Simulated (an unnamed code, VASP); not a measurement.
# Timings for Pb2S3: r²SCAN

The system is a crystal of composition Pb2S3. A relaxation of cell and atoms at the r²SCAN+rVV10 level (5 atoms, 4×4×4 k mesh) took 12 min in VASP, with 1 MPI rank on an Intel Xeon Platinum 8259CL (Cascade Lake).

Starting cell: 5 atoms, space group Pm-3m, edges of 5.093 Å, angles of 90°, 26.42 Å³ per atom. Relaxation of cell and atoms, computed with VASP 6.6.1. Settings: plane waves to 600 eV with PAW (Pb_d, S); a 4×4×4 k mesh; no spin polarisation. r²SCAN+rVV10 took 12 min with 1 MPI rank on an Intel Xeon Platinum 8259CL (Cascade Lake). Result: relaxed volume 26.68 Å³/atom, no gap.

The time of r²SCAN+rVV10 includes a first step with PBE, which took 38 s.

Starting cell: 5 atoms, space group Pm-3m, edges of 5.164 Å, angles of 90°, 27.53 Å³ per atom. Relaxation of cell and atoms, run with the unnamed code. Settings: plane waves to 420 eV with PAW; a 4×4×4 k mesh; no spin polarisation; PBEsol. Result: relaxed volume 26.42 Å³/atom, no gap.

Each step of the r²SCAN+rVV10 run was launched with `mpirun -np 1 vasp_std > vasp.out`.

Each time is the wall time of a single run on a shared host, where other jobs can slow it. The unnamed code was a development build of December 2026. The results hold for the settings shown, and need not be converged.
